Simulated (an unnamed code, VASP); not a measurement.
# What PBEsol and HSE06 cost for Cd3F6

The system is a slab of composition Cd3F6. A run at the HSE06 level (9 atoms, 4×4×1 k mesh) took 51 min in VASP, with 1 MPI rank on an Intel Xeon (Emerald Rapids).

Cell: 9 atoms, edges of 3.807, 3.807 and 20.771 Å, angles of 90°, 90° and 120°. Single points with forces, stress and fields on a grid, run with VASP 6.6.1. Settings: plane waves to 520 eV with PAW (Cd, F); no spin polarisation.

| Method | k mesh | Gap (eV) | Largest force (eV/Å) | Wall time | Hardware | Notes |
| --- | --- | --- | --- | --- | --- | --- |
| PBEsol | 6×6×1 | 3.16 | 0.053 | 5.1 min | 1 MPI rank, AMD EPYC (Zen 5) |  |
| HSE06 | 4×4×1 | 5.31 | 0.180 | 51 min | 1 MPI rank, Intel Xeon (Emerald Rapids) | PRECFOCK = Fast |

No ratio is drawn from the two times, since the runs differ in hardware and settings. The time of HSE06 includes a first step with PBE, which took 2.6 min.

The cell is the same as above. Single point with forces, populations and analysis of states, run with the unnamed code. Settings: plane waves to 420 eV with PAW; a 4×4×1 k mesh; no spin polarisation. HSE06 result: gap 5.35 eV, largest force 0.116 eV/Å.

Each step of the HSE06 (VASP) run was launched with `mpirun -np 1 vasp_std > vasp.out`.

Each time is the wall time of a single run on a shared host, where other jobs can slow it. The unnamed code was a development build of December 2026. Gaps lie between the cell's highest filled and lowest empty level on the k mesh. The results hold for the settings shown, and need not be converged.
